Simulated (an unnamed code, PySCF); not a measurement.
C5H9: results and run times by method

C5H9 (SMILES [CH+]1CCCC1) has 14 atoms, and is taken here with a charge of +1 and with spin multiplicity 1.

Neighbour distances: C–C 1.43 to 1.54 Å, C–H 1.08 to 1.11 Å. Single points, run with the unnamed code. Hardware for each run: 2 threads of an Arm Neoverse V2.

Method     Basis                     Energy (hartree)  Wall time  Notes
r²SCAN-D4  def2-SVP (115 functions)  −195.36189        1.8 s      no search from other starts
HF         STO-3G (34 functions)     −192.03571        0.14 s

No cost ratio is given, since the runs differ in settings.

Another geometry was used too. Neighbour distances: C–C 1.44 to 1.53 Å, C–H 1.10 to 1.13 Å. NMR calculation, computed with PySCF 2.14.0 (with in-house routines). Settings: aug-pcSseg-1 (211 functions); density fitting; PBE0. Result: mean C shielding 78.2 ppm, mean H shielding 26.62 ppm, HOMO–LUMO gap 5.73 eV.

The r²SCAN-D4/def2-SVP run was launched with:
    dft run input.yaml --threads 2 --pin off --max-ram 4350MiB --events-out events.jsonl --progress --plain --runs-dir runs

Each time is the wall time of a single run on a shared host, where other jobs can slow it. The times of the unnamed code are those of a development build of December 2026. Unless noted, its times include a search for a lower state from other starts. The results hold for the settings shown, and need not be converged.
